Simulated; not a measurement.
# Timings for Pb2Te2: PBE, CCSD(T) and more

Pb2Te2 has 4 atoms, and is taken here with a charge of −1 and with spin multiplicity 2. A run at the CCSD(T)/def2-SVPD level (134 basis functions) needed 85 s, on 4 threads of an Arm Neoverse V1, building on an earlier run.

Neighbour distances: Pb–Te 2.94 Å. Single points, run with an electronic-structure code. Settings: unrestricted; no search from other starts; core potential; started from an earlier run. Each one ran with 4 threads of an Arm Neoverse V1.

| Method | Basis | Energy (hartree) | Correlation energy (hartree) | Wall time | Notes |
| --- | --- | --- | --- | --- | --- |
| PBE-D4 | def2-TZVPD (230 functions) | −922.11491 | – | 7.5 s | also forces |
| B97M-V | def2-TZVPD (230 functions) | −922.00735 | – | 31 s |  |
| r²SCAN-D4 | def2-TZVPD (230 functions) | −922.44466 | – | 17 s |  |
| BHLYP-D4 | def2-TZVPD (230 functions) | −921.70061 | – | 38 s |  |
| PBE0-D4 | def2-TZVPD (230 functions) | −922.07837 | – | 17 s |  |
| CCSD(T) | def2-SVPD (134 functions) | −918.35904 | −0.49206 | 85 s | 16 frozen orbitals |

No ratio to PBE-D4/def2-TZVPD is drawn for the higher levels, since the runs differ in settings. The highest filled level lies above zero in at least one run, where the extra charge is then held only by the finite basis.

The CCSD(T)/def2-SVPD run was launched with `dft run in.yaml --threads 4 --pin off --events-out ev --progress --plain --max-ram 4787MiB`.

Times are wall-clock times, each measured once on a shared host, where other jobs can slow it. The program was a development build of December 2026, and later builds may differ in speed. Results belong to these settings; their convergence is not shown here.
